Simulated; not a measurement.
How long does CCSD(T) take for NHSO2?

NHSO2 (SMILES N=S(=O)=O) has 5 atoms, and is taken here as neutral and with spin multiplicity 1. A run at the CCSD(T)/def2-TZVPP level (149 basis functions) needed 65 s, on 1 thread of an Intel Xeon at 2.5 GHz (Skylake/Cascade Lake).

Neighbour distances: S–O 1.45 to 1.46 Å, N–S 1.52 Å, N–H 1.02 Å. Single points, run with an electronic-structure code. Each run used 1 thread of an Intel Xeon at 2.5 GHz (Skylake/Cascade Lake).

Method   Basis                       Energy (hartree)  Correlation energy (hartree)  HOMO–LUMO gap (eV)  Dipole (D)  Wall time  Notes
PBE0     def2-TZVPD (172 functions)  −603.68315        –                             7.52                2.02        11 s       also forces
CCSD(T)  def2-TZVPP (149 functions)  −603.20639        −0.90836                      –                   –           65 s       8 frozen orbitals

No cost ratio is given, since the runs differ in settings.

Another geometry was used too. Neighbour distances: S–O 1.42 to 1.43 Å, N–S 1.51 Å, N–H 1.01 Å. Single point, computed with an electronic-structure code. Settings: def2-SVP (65 functions); no search from other starts. r²SCAN-D4 took 1.8 s on 1 thread of an Intel Xeon at 2.5 GHz (Skylake/Cascade Lake). Result: energy −603.47220 hartree.

The CCSD(T)/def2-TZVPP run was launched with:
    dft run input.yaml --threads 1 --pin off --max-ram 2610MiB --events-out events.jsonl --progress --plain --runs-dir runs

Each time is the wall time of a single run on a host shared with other jobs, which makes it rough. The program was a development build of December 2026, and later builds may differ in speed. Unless noted, its times include a search for a lower state from other starts. Results belong to these settings; their convergence is not shown here.
